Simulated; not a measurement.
# Timings for GaNHSeCl: HF and r²SCAN

GaNHSeCl has 5 atoms, and is taken here as neutral and with spin multiplicity 3, which need not be its ground state. A run at the r²SCAN-D4/def2-SVP level (101 basis functions) finished in 3.3 s, on 1 thread of an AMD EPYC 9R45 (Zen 5).

Neighbour distances include: Ga–Se 2.91 Å, Se–Cl 2.57 Å, N–Se 1.78 Å, Ga–N 2.02 Å. Single points, computed with an electronic-structure code. Settings: unrestricted. Hardware for each run: 1 thread of an AMD EPYC 9R45 (Zen 5).

| Method | Basis | Energy (hartree) | Wall time | Notes |
| --- | --- | --- | --- | --- |
| r²SCAN-D4 | def2-SVP (101 functions) | −4841.13789 | 3.3 s | no search from other starts |
| HF | STO-3G (51 functions) | −4783.39885 | 14 s |  |

No cost ratio is given, since the runs differ in settings. ⟨S²⟩ of the unrestricted determinant reaches 3.08, against 2.00 for a pure spin state.

The r²SCAN-D4/def2-SVP run was launched with `dft run input.yaml --threads 1 --pin off --max-ram 2610MiB --events-out events.jsonl --progress --plain --runs-dir runs`.

Times are wall-clock times, each measured once on a shared host, where other jobs can slow it. The program was a development build of December 2026, and later builds may differ in speed. Unless noted, its times include a search for a lower state from other starts. Results belong to these settings; their convergence is not shown here.
